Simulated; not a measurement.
# What r²SCAN and PBE0 cost for CH4ClGeNSi

CH4ClGeNSi (SMILES N#C[SiH](Cl)[GeH3]) has 9 atoms, and is taken here as neutral and with spin multiplicity 3, which need not be its ground state. A run at the PBE0/def2-TZVPD level (253 basis functions) took 39 s, on 2 threads of an Intel Xeon 6975P-C (Granite Rapids).

Neighbour distances include: Ge–Si 2.37 Å, Si–Cl 2.07 Å, Si–C 1.86 Å, C–N 1.17 Å. Single point, run with an electronic-structure code. Settings: def2-TZVPD (253 functions); unrestricted. PBE0 took 39 s on 2 threads of an Intel Xeon 6975P-C (Granite Rapids). Result: energy −2921.21224 hartree.

Another geometry was used too. Neighbour distances include: Ge–Si 2.34 Å, Si–Cl 2.01 Å, Si–C 1.87 Å, C–N 1.14 Å. Single point, computed with an electronic-structure code. Settings: def2-SVP (116 functions); unrestricted; no search from other starts. r²SCAN-D4 took 4.5 s on 2 threads of an Intel Xeon 6975P-C (Granite Rapids). Result: energy −2921.10073 hartree.

The PBE0/def2-TZVPD run was launched with `dft run input.yaml --threads 2 --pin off --max-ram 5220MiB --events-out events.jsonl --progress --plain --runs-dir runs`.

Times are wall-clock times, each measured once on a shared host, where other jobs can slow it. The program was a development build of December 2026, and later builds may differ in speed. Unless noted, its times include a search for a lower state from other starts. Results belong to these settings; their convergence is not shown here.
